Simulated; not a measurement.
# How long does CCSD(T) take for Ga2Se3?

Ga2Se3 has 5 atoms, and is taken here as neutral and with spin multiplicity 1. A run at the CCSD(T)/def2-SVP level (160 basis functions) finished in 59 s, on 4 threads of an Arm Neoverse V1, building on an earlier run. Every run below took under five minutes.

Neighbour distances: Ga–Se 2.13 to 2.31 Å. Single points, run with an electronic-structure code. Settings: no search from other starts; started from an earlier run. Each one ran with 4 threads of an Arm Neoverse V1.

| Method | Basis | Energy (hartree) | Correlation energy (hartree) | HOMO–LUMO gap (eV) | Dipole (D) | Wall time | Notes |
| --- | --- | --- | --- | --- | --- | --- | --- |
| PBE-D4 | def2-TZVP (240 functions) | −11052.88736 | – | 2.61 | 3.35 | 4.7 s | also forces |
| r²SCAN-D4 | def2-TZVP (240 functions) | −11054.48325 | – | 3.01 | – | 9.0 s |  |
| HSE06-D4 | def2-TZVP (240 functions) | −11053.19363 | – | 3.60 | – | 11 s |  |
| PBE0-D4 | def2-TZVP (240 functions) | −11053.18389 | – | 4.34 | – | 10 s |  |
| ωB97X-V | def2-TZVP (240 functions) | −11053.49387 | – | 8.31 | – | 21 s |  |
| CCSD(T) | def2-SVP (160 functions) | −11045.91172 | −1.11170 | – | – | 59 s | 45 frozen orbitals |

No ratio to PBE-D4/def2-TZVP is drawn for the higher levels, since the runs differ in settings.

The CCSD(T)/def2-SVP run was launched with `dft run in.yaml --threads 4 --pin off --events-out ev --progress --plain --max-ram 4787MiB`.

Times are wall-clock times, each measured once on a shared host, where other jobs can slow it. The program was a development build of December 2026, and later builds may differ in speed. The results hold for the settings shown, and need not be converged.
